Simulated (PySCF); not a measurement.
How long does PBE0 take for C4H6ClF?

C4H6ClF (SMILES C=CC(F)CCl) has 12 atoms, and is taken here as neutral and with spin multiplicity 1. A TDDFT calculation at the PBE0/def2-SVPD level (178 basis functions) finished in 27 s in PySCF, on 1 thread of an Intel Xeon at 2.7 GHz. Every run below took under a minute.

Neighbour distances: C–Cl 1.77 Å, C–F 1.38 Å, C–C 1.32 to 1.53 Å, C–H 1.08 to 1.10 Å. TDDFT calculations with polarisability, computed with PySCF 2.14.0 (with in-house routines). Settings: def2-SVPD (178 functions); density fitting. Each run used 1 thread of an Intel Xeon at 2.7 GHz.

Method  Lowest singlet excitation (eV)  HOMO–LUMO gap (eV)  Wall time  Notes
B97-D   6.10                            5.72                33 s       3 singlets; Tamm–Dancoff; also fields on a grid
PBE0    7.04                            7.86                27 s       6 singlets and 2 triplets

No ratio is drawn from the two times, since the runs differ in settings.

Each time is the wall time of a single run on a host shared with other jobs, which makes it rough. The results hold for the settings shown, and need not be converged.
